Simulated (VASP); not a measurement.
# Timings for ZnP: PBE, HSE06 and more

The system is a crystal of composition ZnP. A run at the HSE06 level (2 atoms, 4×4×4 k mesh) finished in 3.6 min in VASP, with 1 MPI rank on an AMD EPYC (Zen 5).

Cell: 2 atoms, space group Pm-3m, edges of 3.419 Å, angles of 90°, 19.99 Å³ per atom. Single points, run with VASP 6.6.1. Settings: no spin polarisation.

| Method | Basis | k mesh | Gap (eV) | Pressure (GPa) | Wall time | Hardware | Notes |
| --- | --- | --- | --- | --- | --- | --- | --- |
| AM05 | PAW (P, Zn), 520 eV | 8×8×8 | none | −14.9 | 26 s | 1 MPI rank, Intel Xeon Platinum 8488C (Sapphire Rapids) | also bands on a path |
| PBE | PAW (P, Zn), 520 eV | 8×8×8 | none | −11.8 | 25 s | 1 MPI rank, Intel Xeon Platinum 8488C (Sapphire Rapids) | also bands on a path |
| TPSS | PAW (P, Zn), 520 eV | 8×8×8 | none | −13.1 | 2.3 min | 1 MPI rank, Intel Xeon Platinum 8488C (Sapphire Rapids) | also bands on a path |
| r²SCAN | PAW (P, Zn), 520 eV | 8×8×8 | none | −13.4 | 1.7 min | 1 MPI rank, Intel Xeon Platinum 8488C (Sapphire Rapids) | also bands on a path |
| HSE06 | PAW (P, Zn), 400 eV | 4×4×4 | none | −14.6 | 3.6 min | 1 MPI rank, AMD EPYC (Zen 5) |  |
| PBE0 | PAW (P, Zn), 400 eV | 4×4×4 | none | −15.0 | 3.7 min | 1 MPI rank, AMD EPYC (Zen 5) |  |

On like hardware and at like settings, r²SCAN took about 4.2 times as long as PBE. No ratio to PBE is drawn for TPSS, HSE06 or PBE0, because of different hardware or settings or possibly different loads on the hosts. The times of HSE06 and PBE0 include a first step with PBE, which took 3.5 s and 4.5 s.

Starting cell: 2 atoms, space group Pm-3m, edges of 3.175 Å, angles of 90°, 16.01 Å³ per atom. Relaxation of cell and atoms, run with VASP 6.6.1. Settings: plane waves to 600 eV with PAW (P, Zn); an 11×11×11 k mesh; no spin polarisation. r²SCAN took 3.2 min with 1 MPI rank on an Intel Xeon 6975P-C (Granite Rapids). Result: relaxed volume 15.37 Å³/atom, no gap.

The time of r²SCAN includes a first step with PBE, which took 11 s.

Each step of the HSE06 run was launched with `mpirun -np 1 vasp_std > vasp.out`.

Each time is the wall time of a single run on a shared host, where other jobs can slow it. The 4×4×4 mesh is coarse, and a denser one would cost more. The results hold for the settings shown, and need not be converged.
